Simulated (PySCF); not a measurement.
# The cost of calculations on C6H8N2

C6H8N2 (SMILES CCc1ncccn1) has 16 atoms, and is taken here as neutral and with spin multiplicity 1. A TDDFT calculation at the PBE0/def2-SVPD level (224 basis functions) finished in 33 s in PySCF, on 1 thread of an Arm Neoverse V1. Every run below took under a minute.

Neighbour distances: C–N 1.32 to 1.33 Å, C–C 1.39 to 1.53 Å, C–H 1.08 to 1.09 Å. TDDFT calculations with polarisability, run with PySCF 2.14.0 (with in-house routines). Settings: density fitting. Each run used 1 thread of an Arm Neoverse V1.
- PBE0 (def2-SVPD, 224 functions; 6 singlets and 2 triplets): 33 s; lowest singlet excitation 4.27 eV, HOMO–LUMO gap 6.04 eV
- ωB97X-D (STO-3G, 48 functions; 6 singlets and 2 triplets): 5.6 s; lowest singlet excitation 4.47 eV, HOMO–LUMO gap 10.03 eV

No cost ratio is given, since the runs differ in settings.

Times are wall-clock times, each measured once on a host shared with other jobs, which makes it rough. The results hold for the settings shown, and need not be converged.
